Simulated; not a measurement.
Timings for C9H14ClN: PBE, PBE0 and more

C9H14ClN has 25 atoms, and is taken here with a charge of −1 and with spin multiplicity 2. A run at the PBE0-D4/def2-TZVP level (431 basis functions) finished in 73 s, on 4 threads of an Arm Neoverse V1.

Neighbour distances: C–Cl 2.15 Å, C–N 1.37 to 1.47 Å, C–C 1.37 to 1.53 Å, C–H 1.10 to 1.11 Å. Single points, run with an electronic-structure code. Settings: def2-TZVP (431 functions); unrestricted; no search from other starts. Each run used 4 threads of an Arm Neoverse V1.

Method   Energy (hartree)  Wall time  Notes
BLYP-D4  −866.32558        19 s       started from an earlier run
PBE-D4   −865.77327        19 s       started from an earlier run
PBE0-D4  −865.85043        73 s

No ratio to PBE-D4 is drawn for PBE0-D4, since the runs differ in settings. The highest filled level lies above zero in at least one run, where the extra charge is then held only by the finite basis.

The PBE0-D4 run was launched with:
    dft run in.yaml --threads 4 --pin off --events-out ev --progress --plain --max-ram 6963MiB

Each time is the wall time of a single run on a host shared with other jobs, which makes it rough. The times of the program are those of a development build of December 2026. Results belong to these settings; their convergence is not shown here.
